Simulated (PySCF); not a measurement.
# Timings for C6H6O2S: PBE, B3LYP and more

C6H6O2S (SMILES Cc1occc(=S)c1O) has 15 atoms, and is taken here as neutral and with spin multiplicity 1. An NMR calculation at the B3LYP/pcSseg-1 level (190 basis functions) needed 51 s in PySCF, on 1 thread of an Intel Xeon at 2.3 GHz.

Neighbour distances include: C–S 1.66 Å, C–O 1.33 to 1.36 Å, C–C 1.35 to 1.49 Å, O–H 0.99 Å. NMR calculations, run with PySCF 2.14.0 (with in-house routines). Settings: pcSseg-1 (190 functions); density fitting. Each run used 1 thread of an Intel Xeon at 2.3 GHz.

| Method | Mean C shielding (ppm) | Mean H shielding (ppm) | HOMO–LUMO gap (eV) | Wall time |
| --- | --- | --- | --- | --- |
| PBE | 52.9 | 26.51 | 2.54 | 70 s |
| B3LYP | 47.7 | 26.68 | 3.94 | 51 s |
| PBE0 | 53.8 | 26.52 | 4.29 | 45 s |

No ratio to PBE is drawn for B3LYP or PBE0, because of possibly different loads on the hosts. A busy host probably lengthened the run of B3LYP.

Each time is the wall time of a single run on a host shared with other jobs, which makes it rough. The results hold for the settings shown, and need not be converged.
